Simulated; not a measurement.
# NaSiH3Te: results and run times by method

NaSiH3Te has 6 atoms, and is taken here as neutral and with spin multiplicity 1. A run at the CCSD(T)/def2-TZVPP level (166 basis functions) finished in 61 s, on 2 threads of an Arm Neoverse V2.

Neighbour distances include: Si–Te 2.65 Å, Na–Te 3.08 Å, Na–Si 2.73 Å, Te–H 1.67 Å. Single points, computed with an electronic-structure code. Settings: def2-TZVPP (166 functions); core potential. Each one ran with 2 threads of an Arm Neoverse V2.
- PBE-D4: 2.1 s; energy −721.36556 hartree
- r²SCAN-D4: 4.1 s; energy −721.68535 hartree
- B3LYP-D4: 3.2 s; energy −721.77270 hartree
- PBE0-D4: 2.9 s; energy −721.42778 hartree, HOMO–LUMO gap 3.56 eV
- ωB97M-V: 12 s; energy −721.56172 hartree
- CCSD(T) (10 frozen orbitals): 61 s; energy −720.35473 hartree, correlation energy −0.79935 hartree

With matching settings and hardware, r²SCAN-D4 took about 2.0 times as long as PBE-D4, ωB97M-V about 5.6 times and CCSD(T) about 30 times.

The CCSD(T) run was launched with `dft run in.yaml --threads 2 --pin off --events-out ev --progress --plain --max-ram 4352MiB`.

Times are wall-clock times, each measured once on a shared host, where other jobs can slow it. The program was a development build of December 2026, and later builds may differ in speed. Unless noted, its times include a search for a lower state from other starts. The results hold for the settings shown, and need not be converged.
